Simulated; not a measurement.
Timings for LiSiNH2Te: HF and r²SCAN

LiSiNH2Te (SMILES [SiH2]=[N+]1[Li-][Te]1) has 6 atoms, and is taken here as neutral and with spin multiplicity 1. A run at the r²SCAN-D4/def2-SVP level (77 basis functions) needed 2.0 s, on 1 thread of an Arm Neoverse V2. Every run below took under ten seconds.

Neighbour distances include: N–Te 2.18 Å, Li–Te 2.53 Å, Si–N 1.61 Å, Li–N 1.98 Å. Single points, computed with an electronic-structure code. Hardware for each run: 1 thread of an Arm Neoverse V2.

Method     Basis                    Energy (hartree)  Wall time  Notes
r²SCAN-D4  def2-SVP (77 functions)  −620.89632        2.0 s      no search from other starts; core potential
HF         STO-3G (48 functions)    −6894.98306       0.46 s

No ratio is drawn from the two times, since the runs differ in settings.

The r²SCAN-D4/def2-SVP run was launched with:
    dft run input.yaml --threads 1 --pin off --max-ram 2610MiB --events-out events.jsonl --progress --plain --runs-dir runs

Each time is the wall time of a single run on a host shared with other jobs, which makes it rough. The times of the program are those of a development build of December 2026. Unless noted, its times include a search for a lower state from other starts. The results hold for the settings shown, and need not be converged.
